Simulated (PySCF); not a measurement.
# C3F5O2 at 3 levels of theory: results, times and hardware

C3F5O2 (SMILES O=C([O-])C(F)(F)C(F)(F)F) has 10 atoms, and is taken here with a charge of −1 and with spin multiplicity 1. An NMR calculation at the PBE0/pcSseg-1 level (170 basis functions) took 42 s in PySCF, on 1 thread of an Intel Xeon at 2.5 GHz. Every run below took under a minute.

Neighbour distances: C–F 1.34 to 1.37 Å, C–O 1.21 Å, C–C 1.52 to 1.72 Å. NMR calculations, run with PySCF 2.14.0 (with in-house routines). Settings: density fitting.

| Method | Basis | Mean C shielding (ppm) | HOMO–LUMO gap (eV) | Wall time | Hardware | Notes |
| --- | --- | --- | --- | --- | --- | --- |
| B3LYP | cc-pVDZ (140 functions) | 62.9 | 7.37 | 18 s | 1 thread, AMD EPYC 9B45 (Zen 5) | also field gradients |
| PBE0 | pcSseg-1 (170 functions) | 50.6 | 7.93 | 42 s | 1 thread, Intel Xeon at 2.5 GHz |  |
| ωB97X | cc-pVDZ (140 functions) | 68.5 | 12.65 | 12 s | 1 thread, AMD EPYC 9B45 (Zen 5) |  |

No ratio to B3LYP/cc-pVDZ is drawn for PBE0/pcSseg-1 or ωB97X/cc-pVDZ, since the runs differ in hardware or settings.

Each time is the wall time of a single run on a host shared with other jobs, which makes it rough. The results hold for the settings shown, and need not be converged.
